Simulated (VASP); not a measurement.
# Timings for EuGeO3: PBE and r²SCAN

The system is a crystal of composition EuGeO3. A run at the r²SCAN+U level (5 atoms, 5×5×5 k mesh) needed 3.0 min in VASP, with 1 MPI rank on an Intel Xeon Platinum 8488C (Sapphire Rapids). Every run below took under five minutes.

Cell: 5 atoms, space group Pm-3m, edges of 3.839 Å, angles of 90°, 11.32 Å³ per atom. Single points with populations, computed with VASP 6.6.1. Settings: spin-polarised. Each one ran with 1 MPI rank on an Intel Xeon Platinum 8488C (Sapphire Rapids).
- PBE (plane waves to 520 eV with PAW (Eu, Ge_d, O); 7×7×7 mesh): 2.1 min; no gap, pressure 6.7 GPa, net moment 6.78 μB
- r²SCAN+U (plane waves to 800 eV with PAW (Eu, Ge_d, O); 5×5×5 mesh; U = 7 eV on Eu; also fields on a grid): 3.0 min; no gap, pressure −3.1 GPa, net moment 6.98 μB

No ratio is drawn from the two times, since the runs differ in settings. The time of r²SCAN+U includes a first step with PBE, which took 63 s. A busy host probably lengthened the run of r²SCAN+U.

Each step of the r²SCAN+U run was launched with `mpirun -np 1 vasp_std > vasp.out`.

Each time is the wall time of a single run on a shared host, where other jobs can slow it. Results belong to these settings; their convergence is not shown here.
